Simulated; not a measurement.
# How long does CCSD(T) take for CH4AlBOS?

CH4AlBOS has 9 atoms, and is taken here as neutral and with spin multiplicity 1. A run at the CCSD(T)/def2-TZVPP level (233 basis functions) finished in 1.9 min, on 2 threads of an Intel Xeon 6975P-C (Granite Rapids). Every run below took under five minutes.

Neighbour distances include: Al–S 2.40 Å, C–S 1.71 Å, Al–O 1.88 Å, Al–C 2.42 Å. Single points, computed with an electronic-structure code. Each run used 2 threads of an Intel Xeon 6975P-C (Granite Rapids).

| Method | Basis | Energy (hartree) | Correlation energy (hartree) | HOMO–LUMO gap (eV) | Dipole (D) | Wall time | Notes |
| --- | --- | --- | --- | --- | --- | --- | --- |
| BLYP-D4 | def2-TZVPP (233 functions) | −781.28758 | – | 3.46 | – | 2.0 s |  |
| revPBE-D4 | def2-TZVPP (233 functions) | −781.16271 | – | 3.51 | – | 1.8 s |  |
| B97M-V | def2-TZVPP (233 functions) | −781.14491 | – | 4.00 | – | 6.0 s |  |
| r²SCAN-D4 | def2-TZVPP (233 functions) | −781.17970 | – | 4.05 | 1.84 | 4.0 s | also forces |
| CAM-B3LYP-D4 | def2-TZVPP (233 functions) | −781.26412 | – | 7.92 | – | 3.3 s |  |
| HSE06-D4 | def2-TZVPP (233 functions) | −780.87176 | – | 4.77 | – | 3.1 s |  |
| PBE0-D4 | def2-TZVPP (233 functions) | −780.89296 | – | 5.55 | – | 2.7 s |  |
| B2PLYP | def2-TZVPP (233 functions) | −780.95522 | – | – | – | 4.9 s | 13 frozen orbitals |
| MP2 | def2-QZVPP (431 functions) | −780.11559 | −0.79084 | – | – | 19 s | 13 frozen orbitals |
| RPA@PBE | def2-TZVPP (233 functions) | −780.47351 | −1.24293 | – | – | 4.4 s | 13 frozen orbitals |
| CCSD(T) | def2-TZVPP (233 functions) | −780.11140 | −0.81139 | – | – | 1.9 min | 13 frozen orbitals |

At the same numerical settings on the same kind of machine, B2PLYP/def2-TZVPP took about 2.4 times as long as BLYP-D4/def2-TZVPP, RPA@PBE/def2-TZVPP about 2.2 times and CCSD(T)/def2-TZVPP about 55 times. No ratio to BLYP-D4/def2-TZVPP is drawn for r²SCAN-D4/def2-TZVPP or MP2/def2-QZVPP, since the runs differ in settings.

The CCSD(T)/def2-TZVPP run was launched with `dft run in.yaml --threads 2 --pin off --events-out ev --progress --plain --max-ram 4352MiB`.

Times are wall-clock times, each measured once on a shared host, where other jobs can slow it. The times of the program are those of a development build of December 2026. Unless noted, its times include a search for a lower state from other starts. Results belong to these settings; their convergence is not shown here.
